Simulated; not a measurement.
# Timings for LiNH2S2O: HF and r²SCAN

LiNH2S2O has 7 atoms, and is taken here as neutral and with spin multiplicity 1. A run at the r²SCAN-D4/def2-SVP level (83 basis functions) finished in 2.2 s, on 2 threads of an Arm Neoverse V1. Every run below took under ten seconds.

Neighbour distances include: S–O 1.46 Å, N–S 1.53 Å, Li–S 2.26 to 2.62 Å, Li–O 1.82 Å. Single points, run with an electronic-structure code. Hardware for each run: 2 threads of an Arm Neoverse V1.

| Method | Basis | Energy (hartree) | Wall time | Notes |
| --- | --- | --- | --- | --- |
| r²SCAN-D4 | def2-SVP (83 functions) | −934.60491 | 2.2 s | no search from other starts |
| HF | STO-3G (35 functions) | −922.32467 | 0.14 s |  |

No cost ratio is given, since the runs differ in settings.

The r²SCAN-D4/def2-SVP run was launched with `dft run input.yaml --threads 2 --pin off --max-ram 4350MiB --events-out events.jsonl --progress --plain --runs-dir runs`.

Each time is the wall time of a single run on a host shared with other jobs, which makes it rough. The times of the program are those of a development build of December 2026. Unless noted, its times include a search for a lower state from other starts. The results hold for the settings shown, and need not be converged.
